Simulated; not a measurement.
# The cost of calculations on GeSi18N23

The system is a supercell of composition GeSi18N23 with a charge of +1 per cell. A run at the HSE06 level (42 atoms, 1×1×1 shifted k mesh) finished in 43 s, on 7 threads of an Arm Neoverse V2.

Cell: 42 atoms, edges of 7.625, 7.625 and 8.731 Å, angles of 90°, 90° and 120°, 10.47 Å³ per atom. Single point with forces, populations and analysis of states, computed with an electronic-structure code. Settings: plane waves to 420 eV with PAW; a 1×1×1 shifted k mesh; no spin polarisation; symmetry off. HSE06 took 43 s on 7 threads of an Arm Neoverse V2. Result: gap 2.47 eV, largest force 0.271 eV/Å.

Starting cell: 42 atoms, edges of 7.625, 7.625 and 8.731 Å, angles of 90°, 90° and 120°, 10.47 Å³ per atom. Its atoms' positions may differ from those above. Relaxation of the atoms, computed with an electronic-structure code. Further output: populations. Settings: plane waves to 420 eV with PAW; a 1×1×1 shifted k mesh; no spin polarisation; symmetry off. PBEsol took 22 s on 7 threads of an Arm Neoverse V2. Result: gap 1.43 eV.

The HSE06 run was launched with `dft run in.yaml --threads 7 --pin off --max-ram 13300MiB --runs-dir r --events-out ev --progress --plain`.

Each time is the wall time of a single run on a shared host, where other jobs can slow it. The times of the program are those of a development build of December 2026. Gaps lie between the cell's highest filled and lowest empty level on the k mesh. The 1×1×1 mesh is coarse, and a denser one would cost more. The results hold for the settings shown, and need not be converged.
